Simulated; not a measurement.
# C2H3ClNSi at 10 levels of theory: results, times and hardware

C2H3ClNSi has 8 atoms, and is taken here with a charge of −1 and with spin multiplicity 1. A run at the CCSD(T)/def2-SVP level (93 basis functions) took 8.7 s, on 1 thread of an Arm Neoverse V1. Every run below took under a minute.

Neighbour distances: Si–Cl 2.21 Å, Si–C 1.94 to 1.95 Å, C–N 1.17 Å, C–H 1.10 to 1.11 Å. Single points, computed with an electronic-structure code. Settings: def2-SVP (93 functions). Hardware for each run: 1 thread of an Arm Neoverse V1.

| Method | Energy (hartree) | Correlation energy (hartree) | Wall time | Notes |
| --- | --- | --- | --- | --- |
| PBE | −881.70369 | – | 2.4 s |  |
| SVWN5 | −878.40154 | – | 1.4 s |  |
| r²SCAN | −882.07678 | – | 5.1 s |  |
| HF | −880.10029 | – | 1.4 s |  |
| B3LYP | −882.24255 | – | 3.6 s |  |
| PBE0-D4 | −881.78623 | – | 2.8 s |  |
| ωB97M-V | −882.12232 | – | 14 s |  |
| B2PLYP | −881.79528 | – | 5.1 s | 13 frozen orbitals |
| MP2 | −880.74487 | −0.64457 | 1.8 s | 13 frozen orbitals |
| CCSD(T) | −880.81126 | −0.71097 | 8.7 s | 13 frozen orbitals |

With matching settings and hardware, r²SCAN took about 3.8 times as long as SVWN5, PBE0-D4 about 2.1 times and B2PLYP about 3.8 times. No ratio to SVWN5 is drawn for the other higher levels, because of different settings or possibly different loads on the hosts. MP2 gives 91 % of the correlation energy of CCSD(T).

The CCSD(T) run was launched with `dft run in.yaml --threads 1 --pin off --max-ram 3480MiB --events-out events.jsonl --progress --plain --runs-dir runs`.

Each time is the wall time of a single run on a host shared with other jobs, which makes it rough. The program was a development build of December 2026, and later builds may differ in speed. Unless noted, its times include a search for a lower state from other starts. The results hold for the settings shown, and need not be converged.
